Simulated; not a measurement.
CH6OSSi: results and run times by method

CH6OSSi (SMILES CSO[SiH3]) has 10 atoms, and is taken here as neutral and with spin multiplicity 1. A run at the r²SCAN-D4/def2-SVP level (94 basis functions) finished in 0.95 s, on 2 threads of an Intel Xeon 6975P-C (Granite Rapids). Every run below took under ten seconds.

Neighbour distances include: S–O 1.66 Å, C–S 1.81 Å, Si–O 1.64 Å, Si–H 1.45 to 1.47 Å. Single points, run with an electronic-structure code. Each run used 2 threads of an Intel Xeon 6975P-C (Granite Rapids).

Method     Basis                    Energy (hartree)  Wall time  Notes
r²SCAN-D4  def2-SVP (94 functions)  −804.18613        0.95 s     no search from other starts
HF         STO-3G (34 functions)    −793.50417        0.12 s

No cost ratio is given, since the runs differ in settings.

The r²SCAN-D4/def2-SVP run was launched with:
    dft run input.yaml --threads 2 --pin off --max-ram 4350MiB --events-out events.jsonl --progress --plain --runs-dir runs

Times are wall-clock times, each measured once on a shared host, where other jobs can slow it. The times of the program are those of a development build of December 2026. Unless noted, its times include a search for a lower state from other starts. The results hold for the settings shown, and need not be converged.
